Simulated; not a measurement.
SiPH3O at 3 levels of theory: results, times and hardware

SiPH3O (SMILES [O-][P][SiH3]) has 6 atoms, and is taken here with a charge of −1 and with spin multiplicity 2. A run at the CCSD(T)/def2-SVPD level (95 basis functions) needed 9.6 s, on 2 threads of an Arm Neoverse V2.

Neighbour distances: Si–P 2.32 Å, P–O 1.58 Å, Si–H 1.51 Å. Single points, computed with an electronic-structure code. Settings: unrestricted. Each run used 2 threads of an Arm Neoverse V2.

Method   Basis                        Energy (hartree)  Correlation energy (hartree)  Wall time  Notes
MP2      def2-TZVPPD (187 functions)  −706.86366        −0.51875                      3.6 s      11 frozen orbitals
CCSD(T)  def2-SVPD (95 functions)     −706.51334        −0.48242                      9.6 s      11 frozen orbitals

No cost ratio is given, since the runs differ in settings.

Another geometry was used too. Neighbour distances: Si–P 2.22 Å, P–O 1.52 Å, Si–H 1.47 to 1.49 Å. Single point, run with an electronic-structure code. Settings: def2-SVPD (95 functions); unrestricted; no search from other starts. r²SCAN-D4 took 2.2 s on 2 threads of an Arm Neoverse V2. Result: energy −707.55781 hartree.

The CCSD(T)/def2-SVPD run was launched with:
    dft run input.yaml --threads 2 --pin off --max-ram 4350MiB --events-out events.jsonl --progress --plain --runs-dir runs

Times are wall-clock times, each measured once on a host shared with other jobs, which makes it rough. The program was a development build of December 2026, and later builds may differ in speed. Unless noted, its times include a search for a lower state from other starts. Results belong to these settings; their convergence is not shown here.
